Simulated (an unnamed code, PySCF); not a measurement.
# The cost of calculations on C2Cl3F3

C2Cl3F3 (SMILES FC(F)(F)C(Cl)(Cl)Cl) has 8 atoms, and is taken here as neutral and with spin multiplicity 1. A run at the CCSD(T)/def2-TZVPP level (281 basis functions) needed 14 s in the unnamed code, on one NVIDIA H100 GPU and 2 threads of an AMD EPYC 7R13 (Zen 3).

Neighbour distances: C–Cl 1.76 Å, C–F 1.33 Å, C–C 1.56 Å. Single points, computed with the unnamed code. Each run used one NVIDIA H100 GPU and 2 threads of an AMD EPYC 7R13 (Zen 3).

| Method | Basis | Energy (hartree) | Correlation energy (hartree) | HOMO–LUMO gap (eV) | Dipole (D) | Wall time | Notes |
| --- | --- | --- | --- | --- | --- | --- | --- |
| BLYP-D4 | def2-TZVPP (281 functions) | −1756.50221 | – | 5.53 | – | 3.8 s |  |
| revPBE-D4 | def2-TZVPP (281 functions) | −1756.19225 | – | 5.60 | – | 4.0 s |  |
| B97M-V | def2-TZVPP (281 functions) | −1756.07678 | – | 6.30 | – | 7.5 s |  |
| r²SCAN-D4 | def2-TZVPP (281 functions) | −1756.29363 | – | 6.07 | 0.54 | 7.0 s | also forces |
| CAM-B3LYP-D4 | def2-TZVPP (281 functions) | −1756.48461 | – | 10.77 | – | 6.0 s |  |
| HSE06-D4 | def2-TZVPP (281 functions) | −1755.68880 | – | 7.34 | – | 6.0 s |  |
| PBE0-D4 | def2-TZVPP (281 functions) | −1755.72767 | – | 8.14 | – | 5.5 s |  |
| PBE-QIDH | def2-TZVPP (281 functions) | −1755.42102 | – | – | – | 5.5 s | 20 frozen orbitals |
| MP2 | def2-QZVPP (495 functions) | −1754.56681 | −1.78457 | – | – | 6.0 s | 20 frozen orbitals |
| RPA@PBE | def2-TZVPP (281 functions) | −1755.12968 | −2.50465 | – | – | 2.9 s | 20 frozen orbitals |
| CCSD(T) | def2-TZVPP (281 functions) | −1754.46755 | −1.73909 | – | – | 14 s | 20 frozen orbitals |

No ratio to BLYP-D4/def2-TZVPP is drawn for the higher levels, because of different settings or a GPU on a shared host.

Another geometry was used too. Neighbour distances: C–Cl 1.78 Å, C–F 1.33 Å, C–C 1.56 Å. Single points, run with PySCF 2.14.0. Settings: def2-TZVPD (332 functions); density fitting. Each one ran with 2 threads of an Intel Xeon 6975P-C (Granite Rapids).

| Method | Energy (hartree) | HOMO–LUMO gap (eV) | Dipole (D) |
| --- | --- | --- | --- |
| PBE | −1755.61678 | 5.30 | 0.55 |
| r²SCAN | −1756.29417 | 5.80 | 0.56 |
| HF | −1752.72830 | 13.96 | 0.80 |
| ωB97M-V | −1756.39527 | 11.99 | 0.68 |

The CCSD(T)/def2-TZVPP run was launched with `dft run in.yaml --threads 2 --pin off --events-out ev --progress --plain --max-ram 22528MiB --backend cuda --devices 0, --max-vram 18GiB`.

Times are wall-clock times, each measured once on a shared host, where other jobs can slow it. Other jobs may have used the GPU too. The unnamed code was a development build of December 2026, and later builds may differ in speed. Unless noted, its times include a search for a lower state from other starts. Results belong to these settings; their convergence is not shown here.
